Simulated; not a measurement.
How long does B3LYP take for GaAlH6O2?

GaAlH6O2 has 10 atoms, and is taken here as neutral and with spin multiplicity 1. A geometry optimisation at the B3LYP-D4/def2-SVP level (108 basis functions) needed 52 s, on 2 threads of an Arm Neoverse V1. Every run below took under a minute.

Neighbour distances at the start include: Ga–O 1.80 Å, Al–O 1.72 Å, Ga–H 1.56 to 1.57 Å, Al–H 1.58 Å. No bond of normal length joins GaH3O and AlH3O, which come within 2.21 Å. Geometry optimisation, run with an electronic-structure code. Settings: def2-SVP (108 functions). B3LYP-D4 took 52 s on 2 threads of an Arm Neoverse V1. Result: energy −2321.05076 hartree, dipole 2.53 D.

Neighbour distances at the start include: Ga–O 1.81 Å, Al–O 1.74 Å, Ga–H 1.56 to 1.58 Å, Al–H 1.59 to 1.60 Å. No bond of normal length joins GaH3O and AlH3O, which come within 1.86 Å. Geometry optimisation, run with an electronic-structure code. Settings: def2-SVP (108 functions). PBE took 55 s on 2 threads of an Arm Neoverse V1. Result: energy −2320.41111 hartree, dipole 2.23 D.

The B3LYP-D4 run was launched with:
    dft run input.yaml --threads 2 --pin off --max-ram 3072MiB --backend cpu --events-out ev --progress --plain --runs-dir out

Each time is the wall time of a single run on a host shared with other jobs, which makes it rough. The program was a development build of December 2026, and later builds may differ in speed. Unless noted, its times include a search for a lower state from other starts. The results hold for the settings shown, and need not be converged.
